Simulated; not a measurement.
# MgPH at 10 levels of theory: results, times and hardware

MgPH has 3 atoms, and is taken here with a charge of +1 and with spin multiplicity 4, which need not be its ground state. A run at the CCSD(T)/def2-QZVPP level (163 basis functions) took 8.5 s, on 4 threads of an Arm Neoverse V1. Every run below took under a minute.

Neighbour distances: Mg–P 2.46 Å, Mg–H 1.70 Å. Single points, run with an electronic-structure code. Settings: def2-QZVPP (163 functions); unrestricted.

| Method | Energy (hartree) | Correlation energy (hartree) | Wall time | Hardware | Notes |
| --- | --- | --- | --- | --- | --- |
| BLYP | −541.69111 | – | 6.5 s | 1 thread, Arm Neoverse V1 |  |
| PBE | −541.39393 | – | 6.0 s | 1 thread, Arm Neoverse V1 |  |
| B97M-V | −541.54481 | – | 16 s | 1 thread, Arm Neoverse V1 |  |
| r²SCAN | −541.62363 | – | 13 s | 1 thread, Arm Neoverse V1 |  |
| HF | −540.64684 | – | 7.0 s | 1 thread, Arm Neoverse V1 |  |
| B3LYP | −541.71681 | – | 5.5 s | 1 thread, Arm Neoverse V1 |  |
| PBE0 | −541.43867 | – | 5.5 s | 1 thread, Arm Neoverse V1 |  |
| ωB97M-V | −541.63350 | – | 16 s | 1 thread, Arm Neoverse V1 |  |
| B2PLYP | −541.43961 | – | 8.0 s | 1 thread, Arm Neoverse V1 | 10 frozen orbitals |
| CCSD(T) | −540.79834 | −0.15149 | 8.5 s | 4 threads, Arm Neoverse V1 | 10 frozen orbitals |

No ratio to PBE is drawn for the higher levels, because of different hardware or searches for a lower state.

The CCSD(T) run was launched with `dft run in.yaml --threads 4 --pin off --events-out ev --progress --plain --max-ram 9574MiB`.

Times are wall-clock times, each measured once on a shared host, where other jobs can slow it. The program was a development build of December 2026, and later builds may differ in speed. Unless noted, its times include a search for a lower state from other starts. The results hold for the settings shown, and need not be converged.
